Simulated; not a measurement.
# C5H4BrN: results and run times by method

C5H4BrN (SMILES C=C(C#N)C=CBr) has 11 atoms, and is taken here as neutral and with spin multiplicity 1. A run at the CCSD(T)/def2-SVP level (136 basis functions) needed 36 s, on 2 threads of an Intel Xeon at 2.7 GHz. Every run below took under a minute.

Neighbour distances: C–Br 1.87 Å, C–N 1.16 Å, C–C 1.35 to 1.46 Å, C–H 1.09 to 1.10 Å. Single points, run with an electronic-structure code. Each one ran with 2 threads of an Intel Xeon at 2.7 GHz.

| Method | Basis | Energy (hartree) | Correlation energy (hartree) | Wall time | Notes |
| --- | --- | --- | --- | --- | --- |
| MP2 | def2-TZVPP (290 functions) | −2819.81103 | −1.24885 | 16 s | 15 frozen orbitals |
| CCSD(T) | def2-SVP (136 functions) | −2819.08132 | −1.11267 | 36 s | 15 frozen orbitals |

No ratio is drawn from the two times, since the runs differ in settings.

Another geometry was used too. Neighbour distances: C–Br 1.89 Å, C–N 1.15 Å, C–C 1.33 to 1.45 Å, C–H 1.08 Å. Single point, computed with an electronic-structure code. Settings: def2-SVP (136 functions); no search from other starts. r²SCAN-D4 took 2.9 s on 2 threads of an Intel Xeon at 2.7 GHz. Result: energy −2821.12851 hartree.

The CCSD(T)/def2-SVP run was launched with `dft run input.yaml --threads 2 --pin off --max-ram 5220MiB --events-out events.jsonl --progress --plain --runs-dir runs`.

Times are wall-clock times, each measured once on a host shared with other jobs, which makes it rough. The times of the program are those of a development build of December 2026. Unless noted, its times include a search for a lower state from other starts. The results hold for the settings shown, and need not be converged.
